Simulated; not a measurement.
# The cost of calculations on In2SiS5

The system is a crystal of composition In2SiS5. A run at the r²SCAN level (8 atoms, 12×12×2 k mesh) finished in 41 s, on 1 thread of an Arm Neoverse V1. Every run below took under five minutes.

Cell: 8 atoms, space group P-3m1, edges of 3.636, 3.636 and 17.125 Å, angles of 90°, 90° and 120°, 24.52 Å³ per atom. Single points with forces and stress, computed with an electronic-structure code. Settings: a 12×12×2 k mesh; no spin polarisation. Hardware for each run: 1 thread of an Arm Neoverse V1.
- PBE (plane waves to 420 eV with PAW; also bands on a path, DOS, Bader charges, populations and fields on a grid): 2.7 min; gap 0.69 eV, pressure 0.0 GPa, largest force 0.002 eV/Å
- r²SCAN (plane waves to 500 eV with PAW): 41 s; gap 0.99 eV, pressure −1.7 GPa, largest force 0.279 eV/Å

No cost ratio is given, since the runs differ in settings.

The r²SCAN run was launched with `dft run input.yaml --threads 1 --pin off --max-ram 2560MiB --backend cpu --events-out ev --progress --plain --runs-dir out`.

Times are wall-clock times, each measured once on a shared host, where other jobs can slow it. The program was a development build of December 2026, and later builds may differ in speed. Gaps are read on the k mesh, which can miss the band edges. Results belong to these settings; their convergence is not shown here.
